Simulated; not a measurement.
# The cost of calculations on BH2SeF3

BH2SeF3 has 7 atoms, and is taken here as neutral and with spin multiplicity 1. A run at the CCSD(T)/def2-TZVPP level (200 basis functions) took 53 s, on 4 threads of an Intel Xeon Platinum 8488C (Sapphire Rapids). Every run below took under a minute.

Neighbour distances: B–F 1.32 Å, Se–H 1.47 Å. No bond of normal length joins BF3 and H2Se, which come within 3.04 Å. Single points, computed with an electronic-structure code. Each one ran with 4 threads of an Intel Xeon Platinum 8488C (Sapphire Rapids).

| Method | Basis | Energy (hartree) | Correlation energy (hartree) | HOMO–LUMO gap (eV) | Dipole (D) | Wall time | Notes |
| --- | --- | --- | --- | --- | --- | --- | --- |
| BLYP-D4 | def2-TZVPP (200 functions) | −2727.47522 | – | 5.22 | – | 0.95 s |  |
| revPBE-D4 | def2-TZVPP (200 functions) | −2727.15961 | – | 5.32 | – | 0.95 s |  |
| B97M-V | def2-TZVPP (200 functions) | −2726.93038 | – | 5.90 | – | 3.1 s |  |
| r²SCAN-D4 | def2-TZVPP (200 functions) | −2727.31617 | – | 5.89 | 1.48 | 1.9 s | also forces |
| HSE06-D4 | def2-TZVPP (200 functions) | −2726.85041 | – | 6.68 | – | 1.8 s |  |
| PBE0-D4 | def2-TZVPP (200 functions) | −2726.86117 | – | 7.46 | – | 1.4 s |  |
| r²SCANh-D4 | def2-TZVPP (200 functions) | −2727.29659 | – | 6.67 | – | 2.0 s |  |
| B2PLYP | def2-TZVPP (200 functions) | −2726.90742 | – | – | – | 2.4 s | 13 frozen orbitals |
| MP2 | def2-QZVPP (377 functions) | −2725.91950 | −1.50941 | – | – | 9.0 s | 13 frozen orbitals |
| RPA@PBE | def2-TZVPP (200 functions) | −2725.98177 | −1.70042 | – | – | 2.4 s | 13 frozen orbitals |
| CCSD(T) | def2-TZVPP (200 functions) | −2725.52311 | −1.17504 | – | – | 53 s | 13 frozen orbitals |

At the same numerical settings on the same kind of machine, B2PLYP/def2-TZVPP took about 0.76 times as long as B97M-V/def2-TZVPP, RPA@PBE/def2-TZVPP about 0.76 times and CCSD(T)/def2-TZVPP about 17 times. A ratio under one can come from fewer iterations or a quieter host. No ratio to B97M-V/def2-TZVPP is drawn for MP2/def2-QZVPP, since the runs differ in settings.

The CCSD(T)/def2-TZVPP run was launched with `dft run in.yaml --threads 4 --pin off --events-out ev --progress --plain --max-ram 10444MiB`.

Times are wall-clock times, each measured once on a host shared with other jobs, which makes it rough. The program was a development build of December 2026, and later builds may differ in speed. Unless noted, its times include a search for a lower state from other starts. The results hold for the settings shown, and need not be converged.
